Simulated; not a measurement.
What LDA and CCSD(T) cost for C4F8

C4F8 (SMILES FC(=C(F)C(F)(F)F)C(F)(F)F) has 12 atoms, and is taken here as neutral and with spin multiplicity 1. A run at the CCSD(T)/def2-TZVPP level (372 basis functions) took 26 s, on one NVIDIA H100 GPU and 4 threads of an AMD EPYC 7R13 (Zen 3). Every run below took under a minute.

Neighbour distances: C–F 1.32 to 1.33 Å, C–C 1.33 to 1.52 Å. Single points, run with an electronic-structure code. Hardware for each run: one NVIDIA H100 GPU and 4 threads of an AMD EPYC 7R13 (Zen 3).

Method     Basis                       Energy (hartree)  Correlation energy (hartree)  HOMO–LUMO gap (eV)  Dipole (D)  Wall time  Notes
LDA        def2-TZVPP (372 functions)  −945.17398        –                             4.84                –           6.0 s
revPBE-D4  def2-TZVPP (372 functions)  −951.26883        –                             4.95                –           4.6 s
B97M-V     def2-TZVPP (372 functions)  −951.27352        –                             5.53                –           4.8 s
r²SCAN-D4  def2-TZVPP (372 functions)  −951.15641        –                             5.35                0.40        3.6 s      also forces
HSE06-D4   def2-TZVPP (372 functions)  −950.59447        –                             6.50                –           2.4 s
LC-ωPBE    def2-TZVPP (372 functions)  −951.01485        –                             12.39               –           3.6 s
PBE0-D4    def2-TZVPP (372 functions)  −950.63360        –                             7.29                –           2.4 s
PBE-QIDH   def2-TZVPP (372 functions)  −950.49888        –                             –                   –           5.5 s      12 frozen orbitals
MP2        def2-QZVPP (684 functions)  −950.21099        −2.81582                      –                   –           6.0 s      12 frozen orbitals
RPA@PBE    def2-TZVPP (372 functions)  −951.04932        −3.85193                      –                   –           7.0 s      12 frozen orbitals
CCSD(T)    def2-TZVPP (372 functions)  −950.03530        −2.68037                      –                   –           26 s       12 frozen orbitals

No ratio to LDA/def2-TZVPP is drawn for the higher levels, because of different settings or a GPU on a shared host.

The CCSD(T)/def2-TZVPP run was launched with:
    dft run in.yaml --threads 4 --pin off --events-out ev --progress --plain --max-ram 66560MiB --backend cuda --devices 0, --max-vram 37GiB

Each time is the wall time of a single run on a shared host, where other jobs can slow it. Other jobs may have used the GPU too. The program was a development build of December 2026, and later builds may differ in speed. Unless noted, its times include a search for a lower state from other starts. Results belong to these settings; their convergence is not shown here.
